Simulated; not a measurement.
What PBE and PBE0 cost for C2H7FSi2

C2H7FSi2 has 12 atoms, and is taken here as neutral and with spin multiplicity 1. A geometry optimisation at the PBE0/def2-SVP level (113 basis functions) finished in 73 s, on 2 threads of an Intel Xeon Platinum 8488C (Sapphire Rapids). Every run below took under five minutes.

Neighbour distances at the start: Si–F 1.62 Å, Si–C 1.73 to 1.83 Å, Si–H 1.44 to 1.45 Å, C–H 1.10 to 1.12 Å. Geometry optimisations, run with an electronic-structure code. Settings: def2-SVP (113 functions).

Method  Energy (hartree)  Dipole (D)  Wall time  Hardware
PBE-D4  −758.45909        2.15        14 s       4 threads, Intel Xeon 6975P-C (Granite Rapids)
PBE0    −758.52307        1.46        73 s       2 threads, Intel Xeon Platinum 8488C (Sapphire Rapids)

No ratio is drawn from the two times, since the runs differ in hardware and settings.

The PBE0 run was launched with:
    dft run input.yaml --threads 2 --pin off --max-ram 3072MiB --backend cpu --events-out ev --progress --plain --runs-dir out

Each time is the wall time of a single run on a shared host, where other jobs can slow it. The times of the program are those of a development build of December 2026. Unless noted, its times include a search for a lower state from other starts. Results belong to these settings; their convergence is not shown here.
